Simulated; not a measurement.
CHBFSi: results and run times by method

CHBFSi (SMILES [B]=C[Si]F) has 5 atoms, and is taken here as neutral and with spin multiplicity 2. A run at the r²SCAN-D4/def2-SVP level (65 basis functions) took 1.4 s, on 1 thread of an Intel Xeon 6975P-C (Granite Rapids). Every run below took under ten seconds.

Neighbour distances: Si–F 1.66 Å, Si–C 1.88 Å, B–C 1.39 Å, C–H 1.09 Å. Single points, run with an electronic-structure code. Settings: unrestricted. Each run used 1 thread of an Intel Xeon 6975P-C (Granite Rapids).

Method     Basis                    Energy (hartree)  Wall time  Notes
r²SCAN-D4  def2-SVP (65 functions)  −452.44919        1.4 s      no search from other starts
HF         STO-3G (25 functions)    −445.82384        0.32 s

No ratio is drawn from the two times, since the runs differ in settings. ⟨S²⟩ of the unrestricted determinant reaches 1.03, against 0.75 for a pure spin state.

The r²SCAN-D4/def2-SVP run was launched with:
    dft run input.yaml --threads 1 --pin off --max-ram 2610MiB --events-out events.jsonl --progress --plain --runs-dir runs

Each time is the wall time of a single run on a host shared with other jobs, which makes it rough. The times of the program are those of a development build of December 2026. Unless noted, its times include a search for a lower state from other starts. Results belong to these settings; their convergence is not shown here.
